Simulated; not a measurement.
# C4H11BSi: results and run times by method

C4H11BSi (SMILES B[Si](C)(C)C=C) has 17 atoms, and is taken here as neutral and with spin multiplicity 1. A run at the CCSD(T)/def2-SVP level (143 basis functions) took 12 s, on 2 threads of an Intel Xeon 6975P-C (Granite Rapids). Every run below took under a minute.

Neighbour distances include: Si–C 1.89 to 1.90 Å, B–Si 2.02 Å, C–C 1.34 Å, C–H 1.10 Å. Single points, run with an electronic-structure code. Each one ran with 2 threads of an Intel Xeon 6975P-C (Granite Rapids).
- MP2 (def2-TZVPP, 351 functions; 10 frozen orbitals): 9.9 s; energy −472.44125 hartree, correlation energy −0.90284 hartree
- CCSD(T) (def2-SVP, 143 functions; 10 frozen orbitals): 12 s; energy −472.08107 hartree, correlation energy −0.84642 hartree

No cost ratio is given, since the runs differ in settings.

Another geometry was used too. Neighbour distances include: Si–C 1.91 to 1.92 Å, B–Si 1.97 Å, C–C 1.32 Å, C–H 1.08 to 1.09 Å. Single point, run with an electronic-structure code. Settings: def2-SVP (143 functions); no search from other starts. r²SCAN-D4 took 1.6 s on 2 threads of an Intel Xeon 6975P-C (Granite Rapids). Result: energy −472.96289 hartree, HOMO–LUMO gap 3.59 eV.

The CCSD(T)/def2-SVP run was launched with `dft run input.yaml --threads 2 --pin off --max-ram 5220MiB --events-out events.jsonl --progress --plain --runs-dir runs`.

Each time is the wall time of a single run on a host shared with other jobs, which makes it rough. The times of the program are those of a development build of December 2026. Unless noted, its times include a search for a lower state from other starts. Results belong to these settings; their convergence is not shown here.
